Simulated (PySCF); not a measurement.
# PbH2OF3 at 2 levels of theory: results, times and hardware

PbH2OF3 has 7 atoms, and is taken here with a charge of +1 and with spin multiplicity 1. A run at the TPSSh level (92 basis functions) needed 5.1 s in PySCF, on 2 threads of an Arm Neoverse V2, building on an earlier run. Every run below took under ten seconds.

Neighbour distances: Pb–F 1.98 Å, Pb–O 2.26 Å, O–H 0.97 Å. Single points with forces, run with PySCF 2.14.0. Settings: Pb def2-SVP with ECP60, F def2-SVP, O def2-SVP, H def2-SVP (92 functions); density fitting; started from an earlier run. Each run used 2 threads of an Arm Neoverse V2.

| Method | Energy (hartree) | HOMO–LUMO gap (eV) | Wall time |
| --- | --- | --- | --- |
| BLYP | −568.15200 | 3.00 | 3.6 s |
| TPSSh | −568.12975 | 4.40 | 5.1 s |

No ratio is drawn from the two times, because of a start from an earlier run.

The TPSSh run was launched with `OMP_NUM_THREADS=2 python run.py`.

Each time is the wall time of a single run on a host shared with other jobs, which makes it rough. The results hold for the settings shown, and need not be converged.
